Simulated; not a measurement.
# What PBE and HSE06 cost for Zn4Ge3SiP8

The system is a crystal of composition Zn4Ge3SiP8. A run at the HSE06 level (16 atoms, 4×4×2 k mesh) finished in 11 min, on 8 threads of an Intel Xeon at 2.5 GHz (Skylake/Cascade Lake).

Starting cell: 16 atoms, space group C2, edges of 6.575, 6.575 and 7.664 Å, angles of 90°, 90° and 108.7°, 19.61 Å³ per atom. Relaxations of cell and atoms, run with an electronic-structure code. Settings: a 6×6×4 k mesh; no spin polarisation.
- PBE (plane waves to 420 eV with PAW): 76 s on 4 threads of an AMD EPYC 9R45 (Zen 5); relaxed volume 20.20 Å³/atom, gap 1.17 eV
- PBEsol (plane waves to 420 eV with PAW): 3.4 min on 4 threads of an Intel Xeon Platinum 8259CL (Cascade Lake); relaxed volume 19.44 Å³/atom, gap 1.06 eV
- r²SCAN (plane waves to 500 eV with PAW; also fields on a grid): 2.3 min on 4 threads of an AMD EPYC 9R45 (Zen 5); relaxed volume 19.65 Å³/atom, gap 1.43 eV

No ratio to PBE is drawn for r²SCAN, since the runs differ in settings.

Another cell: 16 atoms, space group C2, edges of 6.551, 6.551 and 7.647 Å, angles of 90°, 90° and 108.6°, 19.44 Å³ per atom. Single points with forces, stress and bands on a path, computed with an electronic-structure code. Settings: plane waves to 420 eV with PAW; no spin polarisation.
- PBEsol (6×6×4 mesh): 51 s on 4 threads of an Intel Xeon Platinum 8259CL (Cascade Lake); gap 1.06 eV, pressure 0.0 GPa, largest force 0.001 eV/Å
- HSE06 (4×4×2 mesh): 11 min on 8 threads of an Intel Xeon at 2.5 GHz (Skylake/Cascade Lake); gap 1.86 eV, pressure 1.8 GPa, largest force 0.371 eV/Å

No cost ratio is given, since the runs differ in hardware and settings.

The HSE06 run was launched with `dft run input.yaml --threads 8 --pin off --max-ram 20480MiB --backend cpu --events-out ev --progress --plain --runs-dir out`.

Times are wall-clock times, each measured once on a host shared with other jobs, which makes it rough. The times of the program are those of a development build of December 2026. Gaps are read on the k mesh, which can miss the band edges. Results belong to these settings; their convergence is not shown here.
